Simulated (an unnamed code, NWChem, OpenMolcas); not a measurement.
What PBE and CCSD(T) cost for C2H6Si

C2H6Si has 9 atoms, and is taken here with a charge of +1 and with spin multiplicity 2. A run at the CCSD(T)/def2-TZVPP level (188 basis functions) took 4.7 min in the unnamed code, on 4 threads of an Arm Neoverse V1, building on an earlier run.

Neighbour distances: Si–C 1.91 Å, C–H 1.09 to 1.10 Å. Single points, computed with the unnamed code. Settings: unrestricted; no search from other starts; started from an earlier run. Each one ran with 4 threads of an Arm Neoverse V1.

Method     Basis                       Energy (hartree)  Correlation energy (hartree)  Wall time  Notes
PBE-D4     def2-TZVP (135 functions)   −368.74574        –                             1.2 s
r²SCAN-D4  def2-TZVP (135 functions)   −368.92773        –                             2.9 s
PBE0-D4    def2-TZVP (135 functions)   −368.78590        –                             1.5 s
CCSD(T)    def2-TZVPP (188 functions)  −368.37554        −0.48708                      4.7 min    7 frozen orbitals

No ratio to PBE-D4/def2-TZVP is drawn for r²SCAN-D4/def2-TZVP, PBE0-D4/def2-TZVP or CCSD(T)/def2-TZVPP, because of different settings or a start from an earlier run.

Another geometry was used too. Neighbour distances: Si–C 1.90 Å, C–H 1.09 to 1.10 Å. Single points, computed with NWChem 7.3.0. Settings: 6-311+G** (110 functions); unrestricted. Hardware for each run: 1 thread of an Intel Xeon 6975P-C (Granite Rapids).

Method  Energy (hartree)  Correlation energy (hartree)  Notes
SVWN5   −367.06891        –
HF      −367.87247        –
PBE0    −368.77141        –
MP2     −368.24207        −0.36960                      7 frozen orbitals

The geometry is the same as just above. Single points, computed with OpenMolcas 26.06. Settings: 6-311+G** (110 functions); unrestricted. Each run used 1 thread of an AMD EPYC 7R43 (Zen 3).

Method  Energy (hartree)
PBE     −368.73150
r²SCAN  −368.91565
HF      −367.87247
PBE0    −368.77141

The CCSD(T)/def2-TZVPP run was launched with:
    dft run in.yaml --threads 4 --pin off --events-out ev --progress --plain --max-ram 3916MiB

Times are wall-clock times, each measured once on a host shared with other jobs, which makes it rough. The unnamed code was a development build of December 2026, and later builds may differ in speed. The results hold for the settings shown, and need not be converged.
